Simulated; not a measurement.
# Timings for SnSiH6O: HF and r²SCAN

SnSiH6O has 9 atoms, and is taken here as neutral and with spin multiplicity 1. A run at the r²SCAN-D4/def2-SVP level (88 basis functions) finished in 1.8 s, on 2 threads of an Arm Neoverse V1. Every run below took under ten seconds.

Neighbour distances: Si–O 1.63 Å, Si–H 1.46 Å, O–H 0.98 Å. No bond of normal length joins SiH4O, Sn, H and H, which come within 1.93 Å. Single points, run with an electronic-structure code. Hardware for each run: 2 threads of an Arm Neoverse V1.
- r²SCAN-D4 (def2-SVP, 88 functions; no search from other starts; core potential): 1.8 s; energy −582.34579 hartree
- HF (STO-3G, 47 functions): 0.62 s; energy −6325.88458 hartree

No cost ratio is given, since the runs differ in settings.

The r²SCAN-D4/def2-SVP run was launched with `dft run input.yaml --threads 2 --pin off --max-ram 4350MiB --events-out events.jsonl --progress --plain --runs-dir runs`.

Times are wall-clock times, each measured once on a shared host, where other jobs can slow it. The program was a development build of December 2026, and later builds may differ in speed. Unless noted, its times include a search for a lower state from other starts. Results belong to these settings; their convergence is not shown here.
